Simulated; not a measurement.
What r²SCAN and PBE0 cost for AlBSe2

AlBSe2 (SMILES [Se]1[B]2[Se][Al]12) has 4 atoms, and is taken here as neutral and with spin multiplicity 3, which need not be its ground state. A run at the PBE0/def2-TZVPD level (194 basis functions) took 46 s, on 2 threads of an Arm Neoverse N1.

Neighbour distances: Al–Se 2.36 Å, B–Se 1.95 Å, Al–B 2.44 Å. Single points, computed with an electronic-structure code. Settings: unrestricted. Each one ran with 2 threads of an Arm Neoverse N1.

Method     Basis                    Energy (hartree)  Wall time  Notes
r²SCAN-D4  def2-SVP (96 functions)  −5069.67902       6.6 s      no search from other starts
HF         STO-3G (50 functions)    −5010.52631       2.2 s

No ratio is drawn from the two times, since the runs differ in settings.

Another geometry was used too. Neighbour distances: Al–Se 2.76 Å, B–Se 1.81 Å, Al–B 2.53 Å. Single point, run with an electronic-structure code. Settings: def2-TZVPD (194 functions); unrestricted. PBE0 took 46 s on 2 threads of an Arm Neoverse N1. Result: energy −5069.67128 hartree.

The PBE0/def2-TZVPD run was launched with:
    dft run input.yaml --threads 2 --pin off --max-ram 4350MiB --events-out events.jsonl --progress --plain --runs-dir runs

Each time is the wall time of a single run on a shared host, where other jobs can slow it. The times of the program are those of a development build of December 2026. Unless noted, its times include a search for a lower state from other starts. Results belong to these settings; their convergence is not shown here.
